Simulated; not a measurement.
# Timings for CH5GeInO: HF and r²SCAN

CH5GeInO has 9 atoms, and is taken here as neutral and with spin multiplicity 1. A run at the r²SCAN-D4/def2-SVP level (111 basis functions) took 1.7 s, on 2 threads of an Intel Xeon at 2.7 GHz. Every run below took under ten seconds.

Neighbour distances: In–O 2.04 Å, Ge–O 1.74 Å, Ge–C 2.08 Å, C–H 1.09 Å. No bond of normal length joins CH3GeInO, H and H, which come within 0.80 Å. Single points, computed with an electronic-structure code. Hardware for each run: 2 threads of an Intel Xeon at 2.7 GHz.

| Method | Basis | Energy (hartree) | Wall time | Notes |
| --- | --- | --- | --- | --- |
| r²SCAN-D4 | def2-SVP (111 functions) | −2383.13583 | 1.7 s | no search from other starts; core potential |
| HF | STO-3G (60 functions) | −7848.71626 | 0.85 s |  |

No cost ratio is given, since the runs differ in settings.

The r²SCAN-D4/def2-SVP run was launched with `dft run input.yaml --threads 2 --pin off --max-ram 4350MiB --events-out events.jsonl --progress --plain --runs-dir runs`.

Each time is the wall time of a single run on a shared host, where other jobs can slow it. The program was a development build of December 2026, and later builds may differ in speed. Unless noted, its times include a search for a lower state from other starts. The results hold for the settings shown, and need not be converged.
